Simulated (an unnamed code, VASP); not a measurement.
# AuAgCl4 at 2 levels of theory: results, times and hardware

The system is a crystal of composition AuAgCl4. A relaxation of cell and atoms at the r²SCAN+rVV10 level (6 atoms, 6×6×6 k mesh) finished in 2.4 min in the unnamed code, on 2 threads of an Arm Neoverse V2.

Starting cell: 6 atoms, space group I-4, edges of 6.069 Å, angles of 109.5°, 109.5° and 109.4°, 28.68 Å³ per atom. Relaxation of cell and atoms, computed with the unnamed code. Further output: fields on a grid. Settings: plane waves to 500 eV with PAW; a 6×6×6 k mesh; no spin polarisation. r²SCAN+rVV10 took 2.4 min on 2 threads of an Arm Neoverse V2. Result: relaxed volume 26.30 Å³/atom, gap 0.95 eV.

The cell is the same as at the start above. Single point with forces, stress and fields on a grid, computed with VASP 6.6.1. Settings: plane waves to 500 eV with PAW (Ag, Au, Cl); a 6×6×6 k mesh; no spin polarisation; PBEsol. Result: gap 1.21 eV, pressure −0.2 GPa, largest force 0.028 eV/Å.

The r²SCAN+rVV10 run was launched with `dft run input.yaml --threads 2 --pin off --max-ram 2211MiB --backend cpu --events-out ev --progress --plain --runs-dir out`.

Times are wall-clock times, each measured once on a host shared with other jobs, which makes it rough. The times of the unnamed code are those of a development build of December 2026. Gaps are read on the k mesh, which can miss the band edges. The results hold for the settings shown, and need not be converged.
